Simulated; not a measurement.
# How long does r²SCAN take for CH4OSeSi?

CH4OSeSi (SMILES C=[Se].O=[SiH2]) has 8 atoms, and is taken here as neutral and with spin multiplicity 1. A run at the r²SCAN-D4/def2-SVP level (98 basis functions) finished in 1.9 s, on 2 threads of an Arm Neoverse V1.

Neighbour distances: C–Se 1.74 Å, Si–O 1.51 Å, Si–H 1.46 Å, C–H 1.08 Å. No bond of normal length joins CH2Se and SiH2O, which come within 2.23 Å. Single points, run with an electronic-structure code. Each run used 2 threads of an Arm Neoverse V1.

| Method | Basis | Energy (hartree) | Wall time | Notes |
| --- | --- | --- | --- | --- |
| r²SCAN-D4 | def2-SVP (98 functions) | −2806.16536 | 1.9 s | no search from other starts |
| HF | STO-3G (41 functions) | −2772.56965 | 0.26 s |  |

No ratio is drawn from the two times, since the runs differ in settings.

The r²SCAN-D4/def2-SVP run was launched with `dft run input.yaml --threads 2 --pin off --max-ram 4350MiB --events-out events.jsonl --progress --plain --runs-dir runs`.

Times are wall-clock times, each measured once on a host shared with other jobs, which makes it rough. The program was a development build of December 2026, and later builds may differ in speed. Unless noted, its times include a search for a lower state from other starts. The results hold for the settings shown, and need not be converged.
